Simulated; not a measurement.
# CFSSi: results and run times by method

CFSSi (SMILES [C+]#[Si-](F)[S-]) has 4 atoms, and is taken here with a charge of −1 and with spin multiplicity 1. A run at the r²SCAN-D4/def2-SVPD level (94 basis functions) finished in 2.6 s, on 1 thread of an Arm Neoverse V1.

Neighbour distances: Si–S 2.05 Å, Si–F 1.67 Å, Si–C 1.76 Å. Single points, computed with an electronic-structure code. Each run used 1 thread of an Arm Neoverse V1.
- r²SCAN-D4 (def2-SVPD, 94 functions; no search from other starts): 2.6 s; energy −825.17296 hartree
- HF (STO-3G, 28 functions): 0.22 s; energy −813.84635 hartree

No cost ratio is given, since the runs differ in settings.

The r²SCAN-D4/def2-SVPD run was launched with `dft run input.yaml --threads 1 --pin off --max-ram 2610MiB --events-out events.jsonl --progress --plain --runs-dir runs`.

Each time is the wall time of a single run on a host shared with other jobs, which makes it rough. The times of the program are those of a development build of December 2026. Unless noted, its times include a search for a lower state from other starts. Results belong to these settings; their convergence is not shown here.
